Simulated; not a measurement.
# What r²SCAN and CCSD(T) cost for C2H7BGe

C2H7BGe (SMILES C[B](C)[GeH]) has 11 atoms, and is taken here as neutral and with spin multiplicity 1. A run at the CCSD(T)/def2-SVP level (109 basis functions) needed 28 s, on 2 threads of an AMD EPYC (Zen 3).

Neighbour distances: B–Ge 2.08 Å, B–C 1.58 Å, Ge–H 1.61 Å, C–H 1.10 to 1.11 Å. Single points, computed with an electronic-structure code. Each one ran with 2 threads of an AMD EPYC (Zen 3).
- MP2 (def2-TZVPP, 239 functions; 12 frozen orbitals): 17 s; energy −2180.54414 hartree, correlation energy −0.68821 hartree
- CCSD(T) (def2-SVP, 109 functions; 12 frozen orbitals): 28 s; energy −2180.13359 hartree, correlation energy −0.65255 hartree

No ratio is drawn from the two times, since the runs differ in settings.

Another geometry was used too. Neighbour distances: B–Ge 2.09 Å, B–C 1.58 Å, Ge–H 1.61 Å, C–H 1.09 Å. Single point, computed with an electronic-structure code. Settings: def2-SVP (109 functions); no search from other starts. r²SCAN-D4 took 5.5 s on 2 threads of an AMD EPYC (Zen 3). Result: energy −2181.81423 hartree.

The CCSD(T)/def2-SVP run was launched with `dft run input.yaml --threads 2 --pin off --max-ram 4350MiB --events-out events.jsonl --progress --plain --runs-dir runs`.

Times are wall-clock times, each measured once on a shared host, where other jobs can slow it. The program was a development build of December 2026, and later builds may differ in speed. Unless noted, its times include a search for a lower state from other starts. Results belong to these settings; their convergence is not shown here.
